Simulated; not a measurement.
# Timings for CH5BFGe: r²SCAN, CCSD(T) and more

CH5BFGe (SMILES FB[CH2][GeH2]) has 9 atoms, and is taken here as neutral and with spin multiplicity 2. A run at the CCSD(T)/def2-SVP level (99 basis functions) took 16 s, on 2 threads of an Intel Xeon 6975P-C (Granite Rapids). Every run below took under a minute.

Neighbour distances include: Ge–C 2.01 Å, B–F 1.34 Å, B–C 1.55 Å, Ge–H 1.56 Å. Single points, run with an electronic-structure code. Settings: unrestricted. Each one ran with 2 threads of an Intel Xeon 6975P-C (Granite Rapids).

| Method | Basis | Energy (hartree) | Correlation energy (hartree) | Dipole (D) | Wall time | Notes |
| --- | --- | --- | --- | --- | --- | --- |
| PBE0 | def2-TZVPD (213 functions) | −2242.44672 | – | 1.65 | 6.0 s | also forces |
| MP2 | def2-TZVPP (211 functions) | −2241.12830 | −0.76147 | – | 4.2 s | 12 frozen orbitals |
| CCSD(T) | def2-SVP (99 functions) | −2240.57986 | −0.67463 | – | 16 s | 12 frozen orbitals |

No ratio to PBE0/def2-TZVPD is drawn for MP2/def2-TZVPP or CCSD(T)/def2-SVP, since the runs differ in settings.

Another geometry was used too. Neighbour distances include: Ge–C 2.04 Å, B–F 1.33 Å, B–C 1.55 Å, Ge–H 1.56 Å. Single point, computed with an electronic-structure code. Settings: def2-SVP (99 functions); unrestricted; no search from other starts. r²SCAN-D4 took 1.5 s on 2 threads of an Intel Xeon 6975P-C (Granite Rapids). Result: energy −2242.34079 hartree.

The CCSD(T)/def2-SVP run was launched with `dft run input.yaml --threads 2 --pin off --max-ram 4350MiB --events-out events.jsonl --progress --plain --runs-dir runs`.

Times are wall-clock times, each measured once on a shared host, where other jobs can slow it. The times of the program are those of a development build of December 2026. Unless noted, its times include a search for a lower state from other starts. The results hold for the settings shown, and need not be converged.
